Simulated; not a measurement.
# How long does MP2 take for Ge14NH24?

Ge14NH24 has 39 atoms, and is taken here as neutral and with spin multiplicity 2. A run at the MP2/def2-SVP level (582 basis functions) needed 22 s, on one NVIDIA H100 GPU and 4 threads of an AMD EPYC 7R13 (Zen 3), building on an earlier run. Every run below took under a minute.

Neighbour distances: Ge–Ge 2.44 to 2.45 Å, Ge–N 1.90 to 1.92 Å, Ge–H 1.55 to 1.58 Å. Single points, run with an electronic-structure code. Settings: unrestricted; no search from other starts; started from an earlier run. Each one ran with one NVIDIA H100 GPU and 4 threads of an AMD EPYC 7R13 (Zen 3).
- PBE-D4 (def2-TZVP, 847 functions; density fitting; also forces): 19 s; energy −29143.01183 hartree, dipole 0.97 D
- r²SCAN-D4 (def2-TZVP, 847 functions; density fitting): 19 s; energy −29147.33205 hartree
- HF (def2-TZVP, 847 functions; density fitting): 18 s; energy −29123.71841 hartree
- PBE0-D4 (def2-TZVP, 847 functions; density fitting): 26 s; energy −29143.79198 hartree
- MP2 (def2-SVP, 582 functions; 127 frozen orbitals): 22 s; energy −29123.38883 hartree, correlation energy −3.43100 hartree

No ratio to PBE-D4/def2-TZVP is drawn for r²SCAN-D4/def2-TZVP, PBE0-D4/def2-TZVP or MP2/def2-SVP, since the runs differ in settings.

The MP2/def2-SVP run was launched with `dft run in.yaml --threads 4 --pin off --events-out ev --progress --plain --max-ram 66560MiB --backend cuda --devices 0, --max-vram 37GiB`.

Each time is the wall time of a single run on a shared host, where other jobs can slow it. Other jobs may have used the GPU too. The program was a development build of December 2026, and later builds may differ in speed. Results belong to these settings; their convergence is not shown here.
